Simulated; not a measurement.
# What BLYP and PBE0 cost for C2H11NOSi

C2H11NOSi has 16 atoms, and is taken here as neutral and with spin multiplicity 1. A geometry optimisation at the PBE0/def2-SVP level (129 basis functions) took 91 s, on 4 threads of an Arm Neoverse N1. Every run below took under five minutes.

Neighbour distances at the start include: Si–O 1.73 Å, C–O 1.40 Å, C–N 1.44 Å, Si–H 1.48 to 1.50 Å. No bond of normal length joins CH6OSi and CH5N, which come within 2.27 Å. Geometry optimisation, run with an electronic-structure code. Settings: def2-SVP (129 functions). PBE0 took 91 s on 4 threads of an Arm Neoverse N1. Result: energy −501.68264 hartree, dipole 3.30 D.

Neighbour distances at the start include: Si–O 1.68 Å, C–O 1.43 Å, C–N 1.47 Å, Si–H 1.45 to 1.51 Å. No bond of normal length joins CH6OSi and CH5N, which come within 1.93 Å. Geometry optimisation, computed with an electronic-structure code. Settings: def2-SVP (129 functions). BLYP-D4 took 1.7 min on 4 threads of an Arm Neoverse N1. Result: energy −501.96103 hartree, dipole 1.99 D.

The PBE0 run was launched with `dft run input.yaml --threads 4 --pin off --max-ram 5120MiB --backend cpu --events-out ev --progress --plain --runs-dir out`.

Times are wall-clock times, each measured once on a host shared with other jobs, which makes it rough. The times of the program are those of a development build of December 2026. Unless noted, its times include a search for a lower state from other starts. Results belong to these settings; their convergence is not shown here.
